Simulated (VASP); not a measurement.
AcRe3 at 3 levels of theory: results, times and hardware

The system is a crystal of composition AcRe3. A run at the r²SCAN level (4 atoms, 8×8×8 k mesh) finished in 6.2 min in VASP, with 1 MPI rank on an AMD EPYC (Zen 5). Every run below took under ten minutes.

Cell: 4 atoms, space group Pm-3m, edges of 4.331 Å, angles of 90°, 20.32 Å³ per atom. Single points, run with VASP 6.6.1. Settings: an 8×8×8 k mesh; no spin polarisation.

Method  Basis                 Gap (eV)  Pressure (GPa)  Wall time  Hardware                      Notes
LDA     PAW (Ac, Re), 600 eV  none      −16.1           64 s       1 MPI rank, Intel Xeon
PBE     PAW (Ac, Re), 600 eV  none      −7.3            75 s       1 MPI rank, Intel Xeon
r²SCAN  PAW (Ac, Re), 800 eV  none      −9.4            6.2 min    1 MPI rank, AMD EPYC (Zen 5)  also fields on a grid

No ratio to PBE is drawn for r²SCAN, since the runs differ in hardware and settings. The time of r²SCAN includes a first step with PBE, which took 81 s.

Each step of the r²SCAN run was launched with:
    mpirun -np 1 vasp_std > vasp.out

Each time is the wall time of a single run on a host shared with other jobs, which makes it rough. Results belong to these settings; their convergence is not shown here.
